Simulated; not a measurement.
# Sn11PH22 at 2 levels of theory: results, times and hardware

Sn11PH22 has 34 atoms, and is taken here with a charge of −1 and with spin multiplicity 1. A run at the PBE0-D4/def2-TZVP level (719 basis functions) took 8.5 s, on one NVIDIA H100 GPU and 2 threads of an AMD EPYC 7R13 (Zen 3), building on an earlier run.

Neighbour distances: Sn–Sn 2.79 to 2.90 Å, Sn–P 2.55 to 2.56 Å, Sn–H 1.73 to 1.80 Å, P–H 1.45 Å. No bond of normal length joins Sn5PH11 and Sn6H11, which come within 2.37 Å. Single points, computed with an electronic-structure code. Settings: def2-TZVP (719 functions); no search from other starts; density fitting; core potential; started from an earlier run. Each run used one NVIDIA H100 GPU and 2 threads of an AMD EPYC 7R13 (Zen 3).
- PBE-D4: 9.0 s; energy −2711.90693 hartree, HOMO–LUMO gap 2.16 eV
- PBE0-D4: 8.5 s; energy −2712.06167 hartree, HOMO–LUMO gap 3.61 eV

No cost ratio is given, because of a start from an earlier run.

The PBE0-D4 run was launched with `dft run in.yaml --threads 2 --pin off --events-out ev --progress --plain --max-ram 32768MiB --backend cuda --devices 0, --max-vram 18GiB`.

Each time is the wall time of a single run on a host shared with other jobs, which makes it rough. Other jobs may have used the GPU too. The program was a development build of December 2026, and later builds may differ in speed. Results belong to these settings; their convergence is not shown here.
